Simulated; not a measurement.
# The cost of calculations on CH5AlN

CH5AlN has 8 atoms, and is taken here as neutral and with spin multiplicity 2. A run at the CCSD(T)/def2-TZVPP level (174 basis functions) finished in 1.7 min, on 2 threads of an Arm Neoverse V1.

Neighbour distances: Al–C 1.83 Å, C–N 1.45 Å, Al–H 1.59 to 1.61 Å, N–H 1.03 Å. Single points, computed with an electronic-structure code. Settings: def2-TZVPP (174 functions); unrestricted. Each one ran with 2 threads of an Arm Neoverse V1.

| Method | Energy (hartree) | Correlation energy (hartree) | Wall time | Notes |
| --- | --- | --- | --- | --- |
| PBE-D4 | −337.90826 | – | 6.0 s |  |
| r²SCAN-D4 | −338.08583 | – | 12 s |  |
| B3LYP-D4 | −338.20340 | – | 6.0 s |  |
| PBE0-D4 | −337.93943 | – | 7.5 s |  |
| ωB97M-V | −338.09529 | – | 35 s |  |
| CCSD(T) | −337.52993 | −0.49788 | 1.7 min | 7 frozen orbitals |

No ratio to PBE-D4 is drawn for the higher levels, because of different settings or searches for a lower state.

The CCSD(T) run was launched with `dft run in.yaml --threads 2 --pin off --events-out ev --progress --plain --max-ram 4352MiB`.

Times are wall-clock times, each measured once on a shared host, where other jobs can slow it. The program was a development build of December 2026, and later builds may differ in speed. Unless noted, its times include a search for a lower state from other starts. The results hold for the settings shown, and need not be converged.
